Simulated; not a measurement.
# What PBE and CCSD(T) cost for Na2Li5

Na2Li5 has 7 atoms, and is taken here with a charge of −1 and with spin multiplicity 1. A run at the CCSD(T)/def2-TZVPPD level (180 basis functions) needed 2.3 min, on 2 threads of an Arm Neoverse V1, building on an earlier run. Every run below took under five minutes.

Neighbour distances: Na–Li 3.01 to 3.40 Å, Li–Li 2.82 to 3.10 Å. Single points, run with an electronic-structure code. Settings: no search from other starts. Each run used 2 threads of an Arm Neoverse V1.

| Method | Basis | Energy (hartree) | Correlation energy (hartree) | HOMO–LUMO gap (eV) | Wall time | Notes |
| --- | --- | --- | --- | --- | --- | --- |
| LDA | def2-TZVPD (155 functions) | −359.85504 | – | 0.51 | 2.0 s | started from an earlier run |
| PBE | def2-TZVPD (155 functions) | −361.88239 | – | 0.54 | 3.7 s | started from an earlier run |
| r²SCAN | def2-TZVPD (155 functions) | −362.12369 | – | 0.62 | 8.5 s | started from an earlier run |
| HF | 6-31G (71 functions) | −360.90900 | – | 3.66 | 0.55 s |  |
| CAM-B3LYP | def2-TZVPD (155 functions) | −362.10534 | – | 2.39 | 7.5 s | started from an earlier run |
| HSE06 | def2-TZVPD (155 functions) | −361.91177 | – | 0.72 | 4.3 s | started from an earlier run |
| PBE0 | def2-TZVPD (155 functions) | −361.92595 | – | 1.30 | 4.6 s | started from an earlier run |
| PBE-QIDH | def2-TZVPD (155 functions) | −361.85622 | – | – | 11 s | 2 frozen orbitals; started from an earlier run |
| MP2 | def2-TZVPD (155 functions) | −361.54667 | −0.60513 | – | 3.0 s | 2 frozen orbitals; started from an earlier run |
| RPA@PBE | def2-TZVPD (155 functions) | −361.98168 | −1.06425 | – | 8.0 s | 2 frozen orbitals; started from an earlier run |
| CCSD(T) | def2-TZVPPD (180 functions) | −361.63373 | −0.69028 | – | 2.3 min | 2 frozen orbitals; started from an earlier run |

No ratio to PBE/def2-TZVPD is drawn for the higher levels, because of different settings or a start from an earlier run. The highest filled level lies above zero in at least one run, where the extra charge is then held only by the finite basis.

The CCSD(T)/def2-TZVPPD run was launched with `dft run in.yaml --threads 2 --pin off --events-out ev --progress --plain --max-ram 4352MiB`.

Times are wall-clock times, each measured once on a shared host, where other jobs can slow it. The program was a development build of December 2026, and later builds may differ in speed. The results hold for the settings shown, and need not be converged.
